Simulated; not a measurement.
# The cost of calculations on SnSi2NH3

SnSi2NH3 (SMILES [SnH2]=[Si]1[NH+]=[Si-]1) has 7 atoms, and is taken here as neutral and with spin multiplicity 1. A run at the r²SCAN-D4/def2-SVP level (91 basis functions) needed 1.8 s, on 1 thread of an Intel Xeon 6975P-C (Granite Rapids). Every run below took under ten seconds.

Neighbour distances include: Sn–Si 2.59 Å, Si–Si 2.32 Å, Si–N 1.73 to 1.75 Å, Sn–H 1.84 to 1.88 Å. Single points, run with an electronic-structure code. Hardware for each run: 1 thread of an Intel Xeon 6975P-C (Granite Rapids).

| Method | Basis | Energy (hartree) | HOMO–LUMO gap (eV) | Wall time | Notes |
| --- | --- | --- | --- | --- | --- |
| r²SCAN-D4 | def2-SVP (91 functions) | −849.54745 | 1.78 | 1.8 s | no search from other starts; core potential |
| HF | STO-3G (53 functions) | −6589.85585 | – | 0.62 s |  |

No cost ratio is given, since the runs differ in settings.

The r²SCAN-D4/def2-SVP run was launched with `dft run input.yaml --threads 1 --pin off --max-ram 2610MiB --events-out events.jsonl --progress --plain --runs-dir runs`.

Each time is the wall time of a single run on a host shared with other jobs, which makes it rough. The program was a development build of December 2026, and later builds may differ in speed. Unless noted, its times include a search for a lower state from other starts. The results hold for the settings shown, and need not be converged.
